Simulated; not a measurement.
The cost of calculations on C2H3F3Si

C2H3F3Si has 9 atoms, and is taken here with a charge of −1 and with spin multiplicity 2. A run at the PBE0/def2-SVPD level (157 basis functions) needed 4.5 s, on 2 threads of an Arm Neoverse V2. Every run below took under ten seconds.

Neighbour distances: Si–F 1.60 Å, Si–C 1.83 Å, C–C 1.34 Å, C–H 1.10 Å. Single point, computed with an electronic-structure code. Settings: def2-SVPD (157 functions); unrestricted; no search from other starts. PBE0 took 4.5 s on 2 threads of an Arm Neoverse V2. Result: energy −666.33067 hartree.

Another geometry was used too. Neighbour distances: Si–F 1.58 Å, Si–C 1.82 Å, C–C 1.33 Å, C–H 1.09 Å. Single point with forces, run with an electronic-structure code. Settings: 6-31G* (94 functions); unrestricted. BLYP-D4 took 2.3 s on 4 threads of an Intel Xeon Platinum 8259CL (Cascade Lake). Result: energy −667.07184 hartree.

The PBE0/def2-SVPD run was launched with:
    dft run input.yaml --threads 2 --pin off --max-ram 5220MiB --events-out events.jsonl --progress --plain --runs-dir runs

Times are wall-clock times, each measured once on a host shared with other jobs, which makes it rough. The program was a development build of December 2026, and later builds may differ in speed. Unless noted, its times include a search for a lower state from other starts. Results belong to these settings; their convergence is not shown here.
